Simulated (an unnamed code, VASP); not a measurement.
MgCdF4: results and run times by method

The system is a crystal of composition MgCdF4. A run at the HSE06 level (6 atoms, 4×4×4 k mesh) took 36 s in the unnamed code, on 4 threads of an Arm Neoverse V1.

Cell: 6 atoms, space group P4/mmm, edges of 3.634, 3.634 and 5.248 Å, angles of 90°, 11.55 Å³ per atom. Single points with forces, stress and bands on a path, computed with the unnamed code. Settings: no spin polarisation. Hardware for each run: 4 threads of an Arm Neoverse V1.

Method  Basis        k mesh  Gap (eV)  Pressure (GPa)  Largest force (eV/Å)  Wall time  Notes
PBE     PAW, 420 eV  8×8×6   4.01      5.3             0.080                 4.0 s
r²SCAN  PAW, 500 eV  8×8×6   4.73      0.0             0.000                 7.2 s
HSE06   PAW, 420 eV  4×4×4   6.14      1.3             0.001                 36 s       also fields on a grid
PBE0    PAW, 420 eV  4×4×4   6.90      1.1             0.003                 36 s       also fields on a grid

No ratio to PBE is drawn for r²SCAN, HSE06 or PBE0, since the runs differ in settings.

Starting cell: 6 atoms, space group P4/mmm, edges of 3.694, 3.694 and 5.328 Å, angles of 90°, 12.12 Å³ per atom. Relaxations of cell and atoms, computed with VASP 6.6.1. Settings: a 6×6×4 k mesh; no spin polarisation.

Method  Basis                    Relaxed volume (Å³/atom)  Gap (eV)
PBEsol  PAW (Cd, F, Mg), 600 eV  11.57                     3.79
r²SCAN  PAW (Cd, F, Mg), 660 eV  11.53                     4.66

The HSE06 run was launched with:
    dft run input.yaml --threads 4 --pin off --max-ram 6451MiB --backend cpu --events-out ev --progress --plain --runs-dir out

Times are wall-clock times, each measured once on a host shared with other jobs, which makes it rough. The times of the unnamed code are those of a development build of December 2026. Gaps are read on the k mesh, which can miss the band edges. The results hold for the settings shown, and need not be converged.
